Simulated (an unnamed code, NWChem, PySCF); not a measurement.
The cost of calculations on C5H8O

C5H8O (SMILES C#CCOCC) has 14 atoms, and is taken here as neutral and with spin multiplicity 1. A run at the CCSD(T)/def2-TZVPP level (298 basis functions) needed 3.8 min in the unnamed code, on 4 threads of an Intel Xeon 6975P-C (Granite Rapids).

Neighbour distances: C–O 1.40 to 1.42 Å, C–C 1.20 to 1.51 Å, C–H 1.06 to 1.10 Å. Single points, run with the unnamed code. Each one ran with 4 threads of an Intel Xeon 6975P-C (Granite Rapids).

Method     Basis                        Energy (hartree)  Correlation energy (hartree)  HOMO–LUMO gap (eV)  Dipole (D)  Wall time  Notes
PBE-D4     def2-TZVPP (298 functions)   −270.24552        –                             5.64                1.10        2.3 s      also forces
r²SCAN-D4  def2-TZVPP (298 functions)   −270.42627        –                             6.28                1.15        3.4 s      also forces
PBE0-D4    def2-TZVPP (298 functions)   −270.26839        –                             8.26                –           2.5 s
ωB97M-V    def2-TZVPP (298 functions)   −270.46639        –                             12.58               1.21        9.0 s      also forces
ωB97X-V    def2-TZVPP (298 functions)   −270.50321        –                             12.90               –           5.5 s
B2PLYP     def2-TZVPP (298 functions)   −270.35700        –                             –                   –           6.0 s      6 frozen orbitals
MP2        aug-cc-pVTZ (460 functions)  −269.95152        −1.07771                      –                   –           12 s       6 frozen orbitals
CCSD(T)    def2-TZVPP (298 functions)   −270.02560        −1.14556                      –                   –           3.8 min    6 frozen orbitals

With matching settings and hardware, r²SCAN-D4/def2-TZVPP took about 1.5 times as long as PBE-D4/def2-TZVPP, and ωB97M-V/def2-TZVPP about 4.0 times. No ratio to PBE-D4/def2-TZVPP is drawn for the other higher levels, since the runs differ in settings.

The geometry is the same as above. Single points, computed with PySCF 2.14.0. Hardware for each run: 1 thread of an Intel Xeon at 2.7 GHz.

Method  Basis                      Energy (hartree)  HOMO–LUMO gap (eV)  Dipole (D)  Notes
PBE     6-31G* (100 functions)     −270.11594        5.82                1.11        also forces
B3LYP   6-31G* (100 functions)     −270.47258        8.07                1.20        also forces
B2PLYP  def2-TZVP (234 functions)  −270.34767        –                   –           6 frozen orbitals

With matching settings and hardware, B3LYP/6-31G* took about as long as PBE/6-31G*. No ratio to PBE/6-31G* is drawn for B2PLYP/def2-TZVP, since the runs differ in settings.

Another geometry was used too. Neighbour distances: C–O 1.40 to 1.41 Å, C–C 1.20 to 1.51 Å, C–H 1.06 to 1.10 Å. Single points with forces, computed with NWChem 7.3.0. Each one ran with 1 thread of an Intel Xeon Platinum 8488C (Sapphire Rapids).

Method  Basis                     Energy (hartree)  Correlation energy (hartree)  HOMO–LUMO gap (eV)  Dipole (D)  Notes
HF      def2-SVP (124 functions)  −268.57579        –                             15.43               1.33
PBE0    def2-SVP (124 functions)  −269.95894        –                             8.48                1.08
MP2     6-31G (70 functions)      −269.22827        −0.56721                      –                   –           6 frozen orbitals

No ratio to HF/def2-SVP is drawn for PBE0/def2-SVP or MP2/6-31G, since the runs differ in settings.

The CCSD(T)/def2-TZVPP run was launched with:
    dft run in.yaml --threads 4 --pin off --events-out ev --progress --plain --max-ram 10444MiB

Each time is the wall time of a single run on a host shared with other jobs, which makes it rough. The times of the unnamed code are those of a development build of December 2026. Unless noted, its times include a search for a lower state from other starts. The results hold for the settings shown, and need not be converged.
